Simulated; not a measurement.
# How long does CCSD(T) take for GaAlBSiNH7F?

GaAlBSiNH7F (SMILES B[N]([SiH3])[Al]([F])[GaH2]) has 13 atoms, and is taken here as neutral and with spin multiplicity 1. A run at the CCSD(T)/def2-TZVPP level (323 basis functions) finished in 14 s, on one NVIDIA H100 GPU and 2 threads of an AMD EPYC 7R13 (Zen 3). Every run below took under a minute.

Neighbour distances include: Ga–Al 2.49 Å, Al–F 1.65 Å, Si–N 1.73 Å, Al–N 1.83 Å. Single points, computed with an electronic-structure code.

| Method | Basis | Energy (hartree) | Correlation energy (hartree) | HOMO–LUMO gap (eV) | Dipole (D) | Wall time | Hardware | Notes |
| --- | --- | --- | --- | --- | --- | --- | --- | --- |
| LDA | def2-TZVPP (323 functions) | −2634.01136 | – | 3.60 | – | 4.1 s | 1 × NVIDIA H100 + 2 threads, AMD EPYC 7R13 (Zen 3) |  |
| revPBE-D4 | def2-TZVPP (323 functions) | −2640.37375 | – | 3.83 | – | 6.5 s | 1 × NVIDIA H100 + 2 threads, AMD EPYC 7R13 (Zen 3) |  |
| B97M-V | def2-TZVPP (323 functions) | −2640.13647 | – | 4.22 | – | 10 s | 1 × NVIDIA H100 + 2 threads, AMD EPYC 7R13 (Zen 3) |  |
| r²SCAN-D4 | def2-TZVPP (323 functions) | −2640.51588 | – | 4.24 | 1.47 | 5.5 s | 1 × NVIDIA H100 + 2 threads, AMD EPYC 7R13 (Zen 3) | also forces |
| HF | def2-mTZVPP (187 functions) | −2636.97378 | – | – | 1.51 | 4.3 s | 2 threads, AMD EPYC 7R13 (Zen 3) | also forces |
| HSE06-D4 | def2-TZVPP (323 functions) | −2639.96109 | – | 4.86 | – | 7.5 s | 1 × NVIDIA H100 + 2 threads, AMD EPYC 7R13 (Zen 3) |  |
| LC-ωPBE | def2-TZVPP (323 functions) | −2640.12937 | – | 10.19 | – | 5.5 s | 1 × NVIDIA H100 + 2 threads, AMD EPYC 7R13 (Zen 3) |  |
| PBE0-D4 | def2-TZVPP (323 functions) | −2639.98430 | – | 5.62 | – | 6.0 s | 1 × NVIDIA H100 + 2 threads, AMD EPYC 7R13 (Zen 3) |  |
| PBE-QIDH | def2-TZVPP (323 functions) | −2639.44463 | – | – | – | 11 s | 1 × NVIDIA H100 + 2 threads, AMD EPYC 7R13 (Zen 3) | 22 frozen orbitals |
| MP2 | def2-QZVPP (610 functions) | −2638.36105 | −1.29998 | – | – | 12 s | 1 × NVIDIA H100 + 2 threads, AMD EPYC 7R13 (Zen 3) | 22 frozen orbitals |
| RPA@PBE | def2-TZVPP (323 functions) | −2638.55117 | −1.65440 | – | – | 8.0 s | 1 × NVIDIA H100 + 2 threads, AMD EPYC 7R13 (Zen 3) | 22 frozen orbitals |
| CCSD(T) | def2-TZVPP (323 functions) | −2638.07146 | −1.07638 | – | – | 14 s | 1 × NVIDIA H100 + 2 threads, AMD EPYC 7R13 (Zen 3) | 22 frozen orbitals |

No ratio to LDA/def2-TZVPP is drawn for the higher levels, because of different settings or a GPU on a shared host.

The CCSD(T)/def2-TZVPP run was launched with `dft run in.yaml --threads 2 --pin off --events-out ev --progress --plain --max-ram 32768MiB --backend cuda --devices 0, --max-vram 18GiB`.

Times are wall-clock times, each measured once on a host shared with other jobs, which makes it rough. Other jobs may have used the GPU too. The times of the program are those of a development build of December 2026. Unless noted, its times include a search for a lower state from other starts. The results hold for the settings shown, and need not be converged.
